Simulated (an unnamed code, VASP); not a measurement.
# What PBE and HSE06 cost for FeBrCl

The system is a slab of composition FeBrCl. A run at the HSE06 level (3 atoms, 6×6×1 k mesh) needed 86 s in the unnamed code, on 4 threads of an Arm Neoverse V2.

Cell: 3 atoms, edges of 3.404, 3.404 and 29.954 Å, angles of 90°, 90° and 120°. Single points with forces, stress and bands on a path, run with the unnamed code. Settings: no spin polarisation. Hardware for each run: 4 threads of an Arm Neoverse V2.

| Method | Basis | k mesh | Gap (eV) | Largest force (eV/Å) | Wall time | Notes |
| --- | --- | --- | --- | --- | --- | --- |
| PBE | PAW, 420 eV | 12×12×1 | 0.03 | 0.517 | 5.0 s |  |
| r²SCAN | PAW, 500 eV | 12×12×1 | 0.66 | 0.001 | 10 s |  |
| HSE06 | PAW, 420 eV | 6×6×1 | 2.64 | 0.863 | 86 s |  |
| PBE0 | PAW, 420 eV | 6×6×1 | 3.41 | 0.885 | 89 s | also fields on a grid |

No ratio to PBE is drawn for r²SCAN, HSE06 or PBE0, since the runs differ in settings.

The cell is the same as above. Single points with forces and stress, computed with VASP 6.6.1. Settings: plane waves to 520 eV with PAW (Br, Cl, Fe); no spin polarisation.

| Method | k mesh | Gap (eV) | Largest force (eV/Å) |
| --- | --- | --- | --- |
| PBE | 12×12×1 | 0.02 | 0.456 |
| r²SCAN | 12×12×1 | 0.64 | 0.024 |
| HSE06 | 6×6×1 | 2.61 | 0.919 |

From PBE to r²SCAN the gap goes from 0.02 to 0.64 eV.

The starting cell is the same as above. Relaxation of the atoms and part of the cell, computed with the unnamed code. Further output: fields on a grid. Settings: plane waves to 420 eV with PAW; a 6×6×1 k mesh; no spin polarisation. HSE06 took 5.0 min on 4 threads of an Arm Neoverse V2. Result: gap 2.60 eV.

Another structure of this composition, at the start: 3 atoms, edges of 3.403, 3.403 and 29.954 Å, angles of 90°, 90° and 120°. Relaxations of the atoms and part of the cell, run with the unnamed code. Settings: a 12×12×1 k mesh; no spin polarisation. Hardware for each run: 4 threads of an Arm Neoverse V2.

| Method | Basis | Gap (eV) | Wall time |
| --- | --- | --- | --- |
| PBEsol | PAW, 420 eV | 0.15 | 13 s |
| r²SCAN | PAW, 500 eV | 0.66 | 40 s |

No ratio is drawn from the two times, since the runs differ in settings.

The HSE06 (unnamed code, single point) run was launched with `dft run input.yaml --threads 4 --pin off --max-ram 5529MiB --backend cpu --events-out ev --progress --plain --runs-dir out`.

Times are wall-clock times, each measured once on a shared host, where other jobs can slow it. The times of the unnamed code are those of a development build of December 2026. Gaps lie between the cell's highest filled and lowest empty level on the k mesh. Results belong to these settings; their convergence is not shown here.
